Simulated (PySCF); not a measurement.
# C9H9P: results and run times by method

C9H9P (SMILES C#Cc1pcc(C)cc1C) has 19 atoms, and is taken here as neutral and with spin multiplicity 1. An NMR calculation at the PBE0/pcSseg-1 level (222 basis functions) took 33 s in PySCF, on 1 thread of an Arm Neoverse V2. Every run below took under a minute.

Neighbour distances: C–P 1.73 to 1.75 Å, C–C 1.22 to 1.50 Å, C–H 1.07 to 1.10 Å. NMR calculations, computed with PySCF 2.14.0 (with in-house routines). Settings: pcSseg-1 (222 functions); density fitting. Hardware for each run: 1 thread of an Arm Neoverse V2.

| Method | Mean C shielding (ppm) | Mean H shielding (ppm) | HOMO–LUMO gap (eV) | Wall time | Notes |
| --- | --- | --- | --- | --- | --- |
| CAM-B3LYP | 69.2 | 27.47 | 7.04 | 45 s |  |
| PBE0 | 73.0 | 27.13 | 4.92 | 33 s | continuum solvent, dimethylsulfoxide |

No cost ratio is given, since the runs differ in settings.

Each time is the wall time of a single run on a host shared with other jobs, which makes it rough. The results hold for the settings shown, and need not be converged.
